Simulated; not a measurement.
Pd2H2: results and run times by method

Pd2H2 has 4 atoms, and is taken here as neutral and with spin multiplicity 5, which need not be its ground state. A run at the CCSD(T)/def2-TZVPP level (140 basis functions) needed 77 s, on 4 threads of an Arm Neoverse V1, building on an earlier run. Every run below took under five minutes.

Neighbour distances: Pd–Pd 2.62 Å, Pd–H 1.80 Å. Single points, computed with an electronic-structure code. Settings: unrestricted; no search from other starts; core potential; started from an earlier run. Each run used 4 threads of an Arm Neoverse V1.

Method     Basis                       Energy (hartree)  Correlation energy (hartree)  Wall time  Notes
PBE-D4     def2-TZVP (92 functions)    −256.91566        –                             2.8 s
r²SCAN-D4  def2-TZVP (92 functions)    −256.96343        –                             6.0 s
HSE06-D4   def2-TZVP (92 functions)    −256.84523        –                             4.6 s
ωB97M-V    def2-TZVP (92 functions)    −256.67991        –                             27 s
ωB97X-V    def2-TZVP (92 functions)    −256.77048        –                             20 s
PBE-QIDH   def2-TZVP (92 functions)    −256.57967        –                             4.5 s      no frozen orbitals
MP2        def2-TZVP (92 functions)    −256.05021        −0.90626                      1.5 s      no frozen orbitals
RPA@PBE    def2-TZVP (92 functions)    −256.39279        −1.40197                      2.7 s      no frozen orbitals
CCSD(T)    def2-TZVPP (140 functions)  −256.42647        −1.27510                      77 s       no frozen orbitals

No ratio to PBE-D4/def2-TZVP is drawn for the higher levels, because of different settings or a start from an earlier run.

The CCSD(T)/def2-TZVPP run was launched with:
    dft run in.yaml --threads 4 --pin off --events-out ev --progress --plain --max-ram 3916MiB

Each time is the wall time of a single run on a shared host, where other jobs can slow it. The program was a development build of December 2026, and later builds may differ in speed. Results belong to these settings; their convergence is not shown here.
